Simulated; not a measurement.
# CH3MgOSi at 2 levels of theory: results, times and hardware

CH3MgOSi has 7 atoms, and is taken here with a charge of +1 and with spin multiplicity 1. A geometry optimisation at the PBE0-D4/def2-TZVP level (149 basis functions) needed 2.1 min, on 2 threads of an Arm Neoverse V1. Every run below took under five minutes.

Neighbour distances at the start include: Mg–Si 2.72 Å, Si–O 1.77 Å, Mg–O 2.06 Å, Mg–C 2.06 Å. Geometry optimisation, computed with an electronic-structure code. Settings: def2-TZVP (149 functions). PBE0-D4 took 2.1 min on 2 threads of an Arm Neoverse V1. Result: energy −604.18433 hartree.

Neighbour distances at the start include: Mg–Si 2.41 Å, Si–O 1.96 Å, Mg–O 1.79 Å, Mg–C 1.69 Å. Geometry optimisation, run with an electronic-structure code. Settings: def2-SVP (79 functions). PBE-D4 took 41 s on 2 threads of an Arm Neoverse V1. Result: energy −603.71396 hartree.

The PBE0-D4/def2-TZVP run was launched with `dft run in.yaml --threads 2 --pin off --events-out ev --progress --plain --max-ram 4352MiB`.

Each time is the wall time of a single run on a shared host, where other jobs can slow it. The program was a development build of December 2026, and later builds may differ in speed. Unless noted, its times include a search for a lower state from other starts. The results hold for the settings shown, and need not be converged.
